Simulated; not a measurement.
# Au9 at 2 levels of theory: results, times and hardware

Au9 has 9 atoms, and is taken here with a charge of −1 and with spin multiplicity 3, which need not be its ground state. A run at the r²SCAN-D4/def2-SVP level (288 basis functions) took 34 s, on 4 threads of an Intel Xeon 6975P-C (Granite Rapids), building on an earlier run.

Neighbour distances: Au–Au 2.68 to 2.91 Å. Single points, run with an electronic-structure code. Settings: def2-SVP (288 functions); unrestricted; no search from other starts; core potential. Each one ran with 4 threads of an Intel Xeon 6975P-C (Granite Rapids).

| Method | Energy (hartree) | Wall time | Notes |
| --- | --- | --- | --- |
| PBE-D4 | −1222.39492 | 16 s |  |
| r²SCAN-D4 | −1222.52808 | 34 s | started from an earlier run |

No cost ratio is given, since the runs differ in settings.

The r²SCAN-D4 run was launched with `dft run in.yaml --threads 4 --pin off --events-out ev --progress --plain --max-ram 4787MiB`.

Each time is the wall time of a single run on a host shared with other jobs, which makes it rough. The program was a development build of December 2026, and later builds may differ in speed. The results hold for the settings shown, and need not be converged.
